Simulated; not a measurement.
What PBE and CCSDT(Q) cost for C2HGa

C2HGa has 4 atoms, and is taken here as neutral and with spin multiplicity 5, which need not be its ground state. A run at the CCSDT(Q)/cc-pVDZ level (60 basis functions) finished in 48 s, on 1 thread of an Intel Xeon 6975P-C (Granite Rapids). Every run below took under a minute.

Neighbour distances: Ga–C 1.93 Å, C–C 1.23 Å, Ga–H 1.59 Å. Single points, computed with an electronic-structure code. Settings: unrestricted. Hardware for each run: 1 thread of an Intel Xeon 6975P-C (Granite Rapids).

Method    Basis                   Energy (hartree)  Correlation energy (hartree)  Wall time  Notes
PBE       cc-pVDZ (60 functions)  −2000.87197       –                             5.0 s
r²SCAN    cc-pVDZ (60 functions)  −2001.21721       –                             11 s
HF        cc-pVDZ (60 functions)  −1999.23939       –                             2.6 s
B3LYP     cc-pVDZ (60 functions)  −2001.31164       –                             2.5 s
PBE0      cc-pVDZ (60 functions)  −2000.91529       –                             2.5 s
ωB97M-V   cc-pVDZ (60 functions)  −2001.11950       –                             9.5 s
B2PLYP    cc-pVDZ (60 functions)  −2000.75708       –                             3.3 s      16 frozen orbitals
MP2       STO-3G (29 functions)   −1976.29414       −0.09448                      3.0 s      no frozen orbitals; also forces
RPA@PBE   cc-pVDZ (60 functions)  −1999.61685       −0.44113                      7.0 s      16 frozen orbitals
CCSD(T)   cc-pVDZ (60 functions)  −1999.51972       −0.28033                      20 s       11 frozen orbitals
BCCD(T)   cc-pVDZ (60 functions)  −1999.49803       −0.25864                      13 s       16 frozen orbitals
CCSDT(Q)  cc-pVDZ (60 functions)  −1999.50285       −0.26346                      48 s       16 frozen orbitals

No ratio to PBE/cc-pVDZ is drawn for the higher levels, because of different settings or searches for a lower state. ⟨S²⟩ of the unrestricted determinant reaches 6.67, against 6.00 for a pure spin state. The T1 diagnostic reaches 0.061, so coupled cluster is less dependable here than usual.

The CCSDT(Q)/cc-pVDZ run was launched with:
    dft run in.yaml --threads 1 --pin off --events-out ev --progress --plain --max-ram 2393MiB

Each time is the wall time of a single run on a host shared with other jobs, which makes it rough. The times of the program are those of a development build of December 2026. Unless noted, its times include a search for a lower state from other starts. Results belong to these settings; their convergence is not shown here.
